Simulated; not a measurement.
# AsS4: results and run times by method

AsS4 has 5 atoms, and is taken here with a charge of +1 and with spin multiplicity 3, which need not be its ground state. A run at the PBE0-D4/def2-TZVP level (196 basis functions) finished in 7.0 s, on 4 threads of an Intel Xeon 6975P-C (Granite Rapids). Every run below took under ten seconds.

Neighbour distances: As–S 2.27 Å, S–S 2.08 to 2.12 Å. Single points, run with an electronic-structure code. Settings: def2-TZVP (196 functions); unrestricted; no search from other starts. Each one ran with 4 threads of an Intel Xeon 6975P-C (Granite Rapids).

| Method | Energy (hartree) | Wall time | Notes |
| --- | --- | --- | --- |
| PBE-D4 | −3827.44831 | 2.7 s | started from an earlier run |
| r²SCAN-D4 | −3828.31531 | 5.5 s | started from an earlier run |
| PBE0-D4 | −3827.60659 | 7.0 s |  |

No ratio to PBE-D4 is drawn for r²SCAN-D4 or PBE0-D4, because of different settings or a start from an earlier run.

The PBE0-D4 run was launched with `dft run in.yaml --threads 4 --pin off --events-out ev --progress --plain --max-ram 4787MiB`.

Times are wall-clock times, each measured once on a host shared with other jobs, which makes it rough. The times of the program are those of a development build of December 2026. The results hold for the settings shown, and need not be converged.
